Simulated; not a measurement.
# The cost of calculations on C10H30Si4

C10H30Si4 has 44 atoms, and is taken here with a charge of +1 and with spin multiplicity 2. A run at the B3LYP-D4/def2-TZVP level (638 basis functions) finished in 6.0 s, on one NVIDIA H100 GPU and 2 threads of an AMD EPYC 7R13 (Zen 3), building on an earlier run. Every run below took under ten seconds.

Neighbour distances: Si–C 1.89 to 1.90 Å, C–C 1.53 Å, Si–H 1.51 Å, C–H 1.11 Å. Single points, computed with an electronic-structure code. Settings: def2-TZVP (638 functions); unrestricted; no search from other starts; density fitting. Each one ran with one NVIDIA H100 GPU and 2 threads of an AMD EPYC 7R13 (Zen 3).

| Method | Energy (hartree) | Wall time | Notes |
| --- | --- | --- | --- |
| PBE-D4 | −1555.94450 | 8.0 s | started from an earlier run |
| B3LYP-D4 | −1557.25057 | 6.0 s | started from an earlier run |
| PBE0-D4 | −1556.12346 | 7.0 s |  |

No ratio to PBE-D4 is drawn for B3LYP-D4 or PBE0-D4, because of different settings or a start from an earlier run.

The B3LYP-D4 run was launched with `dft run in.yaml --threads 2 --pin off --events-out ev --progress --plain --max-ram 22528MiB --backend cuda --devices 0, --max-vram 18GiB`.

Times are wall-clock times, each measured once on a shared host, where other jobs can slow it. Other jobs may have used the GPU too. The times of the program are those of a development build of December 2026. Results belong to these settings; their convergence is not shown here.
